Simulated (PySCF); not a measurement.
# Timings for BiF4: BLYP, CAM-B3LYP and more

BiF4 has 5 atoms, and is taken here with a charge of −1 and with spin multiplicity 1. A run at the CAM-B3LYP level (82 basis functions) took 2.9 s in PySCF, on 2 threads of an Arm Neoverse V2, building on an earlier run.

Neighbour distances: Bi–F 2.10 Å. Single points with forces, computed with PySCF 2.14.0. Settings: Bi def2-SVP with ECP60, F def2-SVP (82 functions); density fitting; started from an earlier run. Each one ran with 2 threads of an Arm Neoverse V2.

| Method | Energy (hartree) | HOMO–LUMO gap (eV) | Wall time |
| --- | --- | --- | --- |
| BLYP | −613.77170 | 4.76 | 2.1 s |
| revPBE | −613.76908 | 4.83 | 2.1 s |
| CAM-B3LYP | −613.70702 | 9.39 | 2.9 s |
| ωB97X | −613.78069 | 11.37 | 2.8 s |

No ratio to BLYP is drawn for CAM-B3LYP or ωB97X, because of a start from an earlier run.

The CAM-B3LYP run was launched with `OMP_NUM_THREADS=2 python run.py`.

Each time is the wall time of a single run on a shared host, where other jobs can slow it. Results belong to these settings; their convergence is not shown here.
